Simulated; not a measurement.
# C24H10N8S8 at 3 levels of theory: results, times and hardware

C24H10N8S8 (SMILES c1csc(-c2cnc(-c3cnc(-c4cnc(-c5cnc(-c6cnc(-c7cnc(-c8cncs8)s7)s6)s5)s4)s3)s2)n1) has 50 atoms, and is taken here as neutral and with spin multiplicity 1. A run at the PBE0-D4/def2-SVP level (642 basis functions) needed 14 s, on one NVIDIA H100 GPU and 2 threads of an AMD EPYC 7R13 (Zen 3), building on an earlier run. Every run below took under a minute.

Neighbour distances: C–S 1.73 to 1.77 Å, C–N 1.31 to 1.36 Å, C–C 1.38 to 1.45 Å, C–H 1.10 Å. Single points, run with an electronic-structure code. Settings: def2-SVP (642 functions); no search from other starts; density fitting; started from an earlier run. Each run used one NVIDIA H100 GPU and 2 threads of an AMD EPYC 7R13 (Zen 3).

| Method | Energy (hartree) | HOMO–LUMO gap (eV) | Dipole (D) | Wall time | Notes |
| --- | --- | --- | --- | --- | --- |
| PBE-D4 | −4539.34314 | 1.47 | 3.51 | 14 s | also forces |
| r²SCAN-D4 | −4541.24892 | 1.57 | 3.17 | 14 s | also forces |
| PBE0-D4 | −4539.57947 | 2.71 | – | 14 s |  |

No ratio to PBE-D4 is drawn for r²SCAN-D4 or PBE0-D4, because of different settings or a start from an earlier run. A busy host probably lengthened the runs of PBE-D4 and PBE0-D4.

The PBE0-D4 run was launched with `dft run in.yaml --threads 2 --pin off --events-out ev --progress --plain --max-ram 32768MiB --backend cuda --devices 0, --max-vram 18GiB`.

Each time is the wall time of a single run on a host shared with other jobs, which makes it rough. Other jobs may have used the GPU too. The program was a development build of December 2026, and later builds may differ in speed. The results hold for the settings shown, and need not be converged.
